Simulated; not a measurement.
# LaSi23C24: results and run times by method

The system is a supercell of composition LaSi23C24. A run at the r²SCAN level (48 atoms, 4×3×2 k mesh) needed 6.4 min, on 4 threads of an Arm Neoverse V2.

Starting cell: 48 atoms, edges of 7.339, 7.339 and 10.518 Å, angles of 109.3°, 109.3° and 93.1°, 10.34 Å³ per atom. Relaxation of the atoms, computed with an electronic-structure code. Further output: populations. Settings: plane waves to 420 eV with PAW; a 2×2×2 k mesh; spin-polarised. PBE took 83 s on 4 threads of an AMD EPYC 9R45 (Zen 5). Result: gap 0.14 eV, net moment 0.99 μB.

Another structure of this composition: 48 atoms, edges of 6.152, 9.228 and 10.096 Å, angles of 90°, 90° and 120°, 10.34 Å³ per atom. Single point with forces, stress, populations and field gradients, run with an electronic-structure code. Settings: plane waves to 500 eV with PAW; a 4×3×2 k mesh; spin-polarised. r²SCAN took 6.4 min on 4 threads of an Arm Neoverse V2. Result: gap 0.27 eV, pressure 8.3 GPa, largest force 0.591 eV/Å, net moment 1.00 μB.

The forces show that the atoms are well away from equilibrium.

The r²SCAN run was launched with `dft run input.yaml --threads 4 --pin off --max-ram 10240MiB --backend cpu --events-out ev --progress --plain --runs-dir out`.

Times are wall-clock times, each measured once on a host shared with other jobs, which makes it rough. The times of the program are those of a development build of December 2026. With spin, its times can include a search for a lower state. Gaps lie between the cell's highest filled and lowest empty level on the k mesh. Results belong to these settings; their convergence is not shown here.
